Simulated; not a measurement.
# How long does r²SCAN take for Ca5Ge26?

The system is an interface cell of composition Ca5Ge26. A run at the r²SCAN level (31 atoms, 12×12×1 k mesh) finished in 3.8 min, on 8 threads of an Intel Xeon Platinum 8488C (Sapphire Rapids). Every run below took under five minutes.

Cell: 31 atoms, edges of 4.001, 4.001 and 52.745 Å, angles of 92.2°, 87.8° and 120°. Single points with forces, run with an electronic-structure code. Settings: a 12×12×1 k mesh; no spin polarisation. Each run used 8 threads of an Intel Xeon Platinum 8488C (Sapphire Rapids).

| Method | Basis | Gap (eV) | Largest force (eV/Å) | Wall time |
| --- | --- | --- | --- | --- |
| LDA | PAW, 420 eV | none | 0.129 | 1.7 min |
| r²SCAN | PAW, 500 eV | none | 0.195 | 3.8 min |

No ratio is drawn from the two times, since the runs differ in settings.

The r²SCAN run was launched with `dft run input.yaml --threads 8 --pin off --max-ram 20480MiB --backend cpu --events-out ev --progress --plain --runs-dir out`.

Each time is the wall time of a single run on a host shared with other jobs, which makes it rough. The program was a development build of December 2026, and later builds may differ in speed. The results hold for the settings shown, and need not be converged.
